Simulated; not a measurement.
# The cost of calculations on C5H2ClNS

C5H2ClNS (SMILES C#Cc1ncsc1Cl) has 10 atoms, and is taken here as neutral and with spin multiplicity 1. A run at the CCSD(T)/def2-SVP level (130 basis functions) finished in 56 s, on 2 threads of an Intel Xeon at 2.5 GHz (Skylake/Cascade Lake).

Neighbour distances include: C–Cl 1.70 Å, C–S 1.72 to 1.73 Å, C–N 1.29 to 1.37 Å, C–C 1.21 to 1.42 Å. Single points, run with an electronic-structure code. Each run used 2 threads of an Intel Xeon at 2.5 GHz (Skylake/Cascade Lake).

| Method | Basis | Energy (hartree) | Correlation energy (hartree) | Wall time | Notes |
| --- | --- | --- | --- | --- | --- |
| MP2 | def2-TZVPP (298 functions) | −1103.32341 | −1.32414 | 37 s | 16 frozen orbitals |
| CCSD(T) | def2-SVP (130 functions) | −1102.56558 | −1.14489 | 56 s | 16 frozen orbitals |

No ratio is drawn from the two times, since the runs differ in settings.

Another geometry was used too. Neighbour distances include: C–Cl 1.70 Å, C–S 1.73 to 1.74 Å, C–N 1.28 to 1.36 Å, C–C 1.20 to 1.41 Å. Single point, run with an electronic-structure code. Settings: def2-SVP (130 functions); no search from other starts. r²SCAN-D4 took 5.4 s on 2 threads of an Intel Xeon at 2.5 GHz (Skylake/Cascade Lake). Result: energy −1104.14421 hartree, HOMO–LUMO gap 3.95 eV.

The CCSD(T)/def2-SVP run was launched with `dft run input.yaml --threads 2 --pin off --max-ram 5220MiB --events-out events.jsonl --progress --plain --runs-dir runs`.

Times are wall-clock times, each measured once on a shared host, where other jobs can slow it. The times of the program are those of a development build of December 2026. Unless noted, its times include a search for a lower state from other starts. Results belong to these settings; their convergence is not shown here.
